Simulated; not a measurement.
# The cost of calculations on TaH2OCl4F

TaH2OCl4F has 9 atoms, and is taken here as neutral and with spin multiplicity 1. A geometry optimisation at the B3LYP-D4/def2-SVP level (142 basis functions) took 83 s, on 4 threads of an Intel Xeon Platinum 8259CL (Cascade Lake). Every run below took under five minutes.

Neighbour distances at the start include: Ta–Cl 2.29 to 2.35 Å, Ta–F 1.92 Å, Ta–O 1.88 Å, Cl–H 1.33 Å. No bond of normal length joins TaHOCl3F and HCl, which come within 2.12 Å. Geometry optimisation, computed with an electronic-structure code. Settings: def2-SVP (142 functions); core potential. B3LYP-D4 took 83 s on 4 threads of an Intel Xeon Platinum 8259CL (Cascade Lake). Result: energy −2073.78068 hartree, dipole 1.95 D.

Neighbour distances at the start include: Ta–Cl 2.31 to 2.32 Å, Ta–F 1.90 Å, Ta–O 1.98 Å, Cl–H 1.34 Å. No bond of normal length joins TaHOCl3F and HCl, which come within 2.21 Å. Geometry optimisation, run with an electronic-structure code. Settings: def2-SVP (142 functions); core potential. PBE took 45 s on 4 threads of an Arm Neoverse N1. Result: energy −2072.80322 hartree, dipole 2.44 D.

The B3LYP-D4 run was launched with `dft run input.yaml --threads 4 --pin off --max-ram 5120MiB --backend cpu --events-out ev --progress --plain --runs-dir out`.

Times are wall-clock times, each measured once on a host shared with other jobs, which makes it rough. The program was a development build of December 2026, and later builds may differ in speed. Unless noted, its times include a search for a lower state from other starts. Results belong to these settings; their convergence is not shown here.
